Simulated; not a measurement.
# The cost of calculations on C7H8

C7H8 (SMILES C=CC1=CCC=C1) has 15 atoms, and is taken here as neutral and with spin multiplicity 1. A run at the CCSD(T)/def2-SVP level (138 basis functions) finished in 20 s, on 2 threads of an Intel Xeon Gold 6455B (Sapphire Rapids). Every run below took under a minute.

Neighbour distances: C–C 1.35 to 1.50 Å, C–H 1.10 to 1.12 Å. Single points, computed with an electronic-structure code. Hardware for each run: 2 threads of an Intel Xeon Gold 6455B (Sapphire Rapids).

| Method | Basis | Energy (hartree) | Correlation energy (hartree) | Wall time | Notes |
| --- | --- | --- | --- | --- | --- |
| MP2 | def2-TZVPP (329 functions) | −270.89504 | −1.12340 | 9.6 s | 7 frozen orbitals |
| CCSD(T) | def2-SVP (138 functions) | −270.50774 | −1.02883 | 20 s | 7 frozen orbitals |

No ratio is drawn from the two times, since the runs differ in settings.

Another geometry was used too. Neighbour distances: C–C 1.33 to 1.49 Å, C–H 1.07 to 1.09 Å. Single point, run with an electronic-structure code. Settings: def2-SVP (138 functions); no search from other starts. r²SCAN-D4 took 1.6 s on 2 threads of an Intel Xeon Gold 6455B (Sapphire Rapids). Result: energy −271.13883 hartree, HOMO–LUMO gap 3.74 eV.

The CCSD(T)/def2-SVP run was launched with `dft run input.yaml --threads 2 --pin off --max-ram 5220MiB --events-out events.jsonl --progress --plain --runs-dir runs`.

Times are wall-clock times, each measured once on a host shared with other jobs, which makes it rough. The times of the program are those of a development build of December 2026. Unless noted, its times include a search for a lower state from other starts. Results belong to these settings; their convergence is not shown here.
